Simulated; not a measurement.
What r²SCAN and PBE0 cost for AlSiNH3

AlSiNH3 (SMILES [AlH3-][N]=[Si]) has 6 atoms, and is taken here with a charge of −1 and with spin multiplicity 3, which need not be its ground state. A run at the PBE0/def2-TZVPD level (150 basis functions) finished in 2.8 min, on 1 thread of an Intel Xeon Platinum 8488C (Sapphire Rapids). Every run below took under five minutes.

Neighbour distances: Si–N 1.57 Å, Al–N 1.89 Å, Al–H 1.64 Å. Single point, computed with an electronic-structure code. Settings: def2-TZVPD (150 functions); unrestricted. PBE0 took 2.8 min on 1 thread of an Intel Xeon Platinum 8488C (Sapphire Rapids). Result: energy −588.14186 hartree.

Another geometry was used too. Neighbour distances: Si–N 1.59 Å, Al–N 1.83 Å, Al–H 1.64 Å. Single point, run with an electronic-structure code. Settings: def2-SVPD (92 functions); unrestricted; no search from other starts. r²SCAN-D4 took 17 s on 1 thread of an Intel Xeon Platinum 8488C (Sapphire Rapids). Result: energy −588.12022 hartree.

The PBE0/def2-TZVPD run was launched with:
    dft run input.yaml --threads 1 --pin off --max-ram 2610MiB --events-out events.jsonl --progress --plain --runs-dir runs

Each time is the wall time of a single run on a shared host, where other jobs can slow it. The times of the program are those of a development build of December 2026. Unless noted, its times include a search for a lower state from other starts. Results belong to these settings; their convergence is not shown here.
